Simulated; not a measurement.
# How long does CCSDT(Q) take for TaN?

TaN has 2 atoms, and is taken here as neutral and with spin multiplicity 1. A run at the CCSDT(Q)/def2-TZVPP level (87 basis functions) took 55 s, on one NVIDIA H100 GPU and 2 threads of an AMD EPYC 7R13 (Zen 3). Every run below took under a minute.

Neighbour distances: Ta–N 1.68 Å. Single points, run with an electronic-structure code. Settings: def2-TZVPP (87 functions); unrestricted; core potential.

| Method | Energy (hartree) | Correlation energy (hartree) | Wall time | Hardware | Notes |
| --- | --- | --- | --- | --- | --- |
| PBE | −111.65702 | – | 14 s | 1 thread, AMD EPYC 7R13 (Zen 3) |  |
| r²SCAN | −111.67420 | – | 21 s | 1 thread, AMD EPYC 7R13 (Zen 3) |  |
| HF | −110.74157 | – | 6.0 s | 1 thread, AMD EPYC 7R13 (Zen 3) |  |
| B3LYP | −111.69924 | – | 4.7 s | 1 thread, AMD EPYC 7R13 (Zen 3) |  |
| PBE0 | −111.59743 | – | 4.8 s | 1 thread, AMD EPYC 7R13 (Zen 3) |  |
| ωB97M-V | −111.57084 | – | 25 s | 1 thread, AMD EPYC 7R13 (Zen 3) |  |
| B2PLYP | −111.47056 | – | 9.5 s | 1 thread, AMD EPYC 7R13 (Zen 3) | 5 frozen orbitals |
| RPA@PBE | −111.25921 | −0.54389 | 18 s | 1 thread, AMD EPYC 7R13 (Zen 3) | 5 frozen orbitals |
| CCSD(T) | −111.11624 | −0.37466 | 52 s | 1 thread, AMD EPYC 7R13 (Zen 3) | 5 frozen orbitals |
| CCSDT(Q) | −111.11914 | −0.37757 | 55 s | 1 × NVIDIA H100 + 2 threads, AMD EPYC 7R13 (Zen 3) | 5 frozen orbitals |

No ratio to PBE is drawn for the higher levels, because of different hardware or searches for a lower state. ⟨S²⟩ of the unrestricted determinant reaches 0.80, against 0.00 for a pure spin state. CCSDT(Q) lies 2.90 millihartree below CCSD(T). The T1 diagnostic reaches 0.097, so coupled cluster is less dependable here than usual.

The CCSDT(Q) run was launched with `dft run in.yaml --threads 2 --pin off --events-out ev --progress --plain --max-ram 16896MiB --backend cuda --devices 0, --max-vram 18GiB`.

Times are wall-clock times, each measured once on a host shared with other jobs, which makes it rough. Other jobs may have used the GPU too. The program was a development build of December 2026, and later builds may differ in speed. Unless noted, its times include a search for a lower state from other starts. The results hold for the settings shown, and need not be converged.
